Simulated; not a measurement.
# Timings for C6H8OS: r²SCAN, CCSD(T) and more

C6H8OS (SMILES C=C1CCC(S)C1=O) has 16 atoms, and is taken here as neutral and with spin multiplicity 1. A run at the CCSD(T)/def2-SVP level (156 basis functions) needed 46 s, on 4 threads of an Arm Neoverse V1. Every run below took under a minute.

Neighbour distances include: C–S 1.83 Å, C–O 1.21 Å, C–C 1.34 to 1.54 Å, S–H 1.35 Å. Single points, run with an electronic-structure code. Each one ran with 4 threads of an Arm Neoverse V1.

| Method | Basis | Energy (hartree) | Correlation energy (hartree) | Wall time | Notes |
| --- | --- | --- | --- | --- | --- |
| MP2 | def2-TZVPP (371 functions) | −705.74546 | −1.37949 | 13 s | 12 frozen orbitals |
| CCSD(T) | def2-SVP (156 functions) | −705.11026 | −1.22591 | 46 s | 12 frozen orbitals |

No cost ratio is given, since the runs differ in settings.

Another geometry was used too. Neighbour distances include: C–S 1.83 Å, C–O 1.21 Å, C–C 1.33 to 1.53 Å, S–H 1.33 Å. Single point, run with an electronic-structure code. Settings: def2-SVP (156 functions); no search from other starts. r²SCAN-D4 took 2.3 s on 4 threads of an Arm Neoverse V1. Result: energy −706.29439 hartree.

The CCSD(T)/def2-SVP run was launched with `dft run input.yaml --threads 4 --pin off --max-ram 7830MiB --events-out events.jsonl --progress --plain --runs-dir runs`.

Times are wall-clock times, each measured once on a shared host, where other jobs can slow it. The times of the program are those of a development build of December 2026. Unless noted, its times include a search for a lower state from other starts. Results belong to these settings; their convergence is not shown here.
